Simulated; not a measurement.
# What HF and r²SCAN cost for GaAlSiAsH

GaAlSiAsH has 5 atoms, and is taken here as neutral and with spin multiplicity 1. A run at the r²SCAN-D4/def2-SVP level (105 basis functions) took 1.9 s, on 1 thread of an Intel Xeon 6975P-C (Granite Rapids). Every run below took under ten seconds.

Neighbour distances: Si–As 2.12 Å, Ga–Si 2.53 Å, Ga–Al 2.70 Å, Al–H 1.74 Å. Single points, computed with an electronic-structure code. Each one ran with 1 thread of an Intel Xeon 6975P-C (Granite Rapids).
- r²SCAN-D4 (def2-SVP, 105 functions; no search from other starts): 1.9 s; energy −4692.42333 hartree, HOMO–LUMO gap 1.22 eV
- HF (STO-3G, 55 functions): 3.0 s; energy −4635.11737 hartree

No cost ratio is given, since the runs differ in settings.

The r²SCAN-D4/def2-SVP run was launched with `dft run input.yaml --threads 1 --pin off --max-ram 2610MiB --events-out events.jsonl --progress --plain --runs-dir runs`.

Each time is the wall time of a single run on a host shared with other jobs, which makes it rough. The times of the program are those of a development build of December 2026. Unless noted, its times include a search for a lower state from other starts. The results hold for the settings shown, and need not be converged.
